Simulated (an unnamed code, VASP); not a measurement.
# Timings for Li7B2BiO8: PBE and r²SCAN

The system is a periodic cell of composition Li7B2BiO8. A run at the r²SCAN level (36 atoms, 4×4×3 k mesh) needed 1.7 min in the unnamed code, on 1 thread of an Intel Xeon Platinum 8559C (Emerald Rapids).

Cell: 36 atoms, space group C2/m, edges of 8.041, 8.041 and 7.539 Å, angles of 90.9°, 90.9° and 46.9°, 9.89 Å³ per atom. Single points with forces, stress, populations and field gradients, run with the unnamed code. Settings: a 4×4×3 k mesh; no spin polarisation. Each one ran with 1 thread of an Intel Xeon Platinum 8559C (Emerald Rapids).
- PBE (plane waves to 420 eV with PAW): 53 s; gap 2.44 eV, pressure −1.0 GPa, largest force 0.237 eV/Å
- r²SCAN (plane waves to 500 eV with PAW; also fields on a grid): 1.7 min; gap 2.84 eV, pressure −4.5 GPa, largest force 0.705 eV/Å

No ratio is drawn from the two times, since the runs differ in settings.

The cell is the same as above. Single point with forces, stress and field gradients, computed with VASP 6.6.1. Settings: plane waves to 720 eV with PAW (B, Bi_d, Li_sv, O); a 4×4×3 k mesh; no spin polarisation. r²SCAN result: gap 2.85 eV, pressure −4.6 GPa, largest force 0.546 eV/Å.

The forces show that the atoms are well away from equilibrium.

The r²SCAN (unnamed code) run was launched with `dft run input.yaml --threads 1 --pin off --max-ram 2560MiB --backend cpu --events-out ev --progress --plain --runs-dir out`.

Times are wall-clock times, each measured once on a shared host, where other jobs can slow it. The times of the unnamed code are those of a development build of December 2026. Gaps are read on the k mesh, which can miss the band edges. The results hold for the settings shown, and need not be converged.
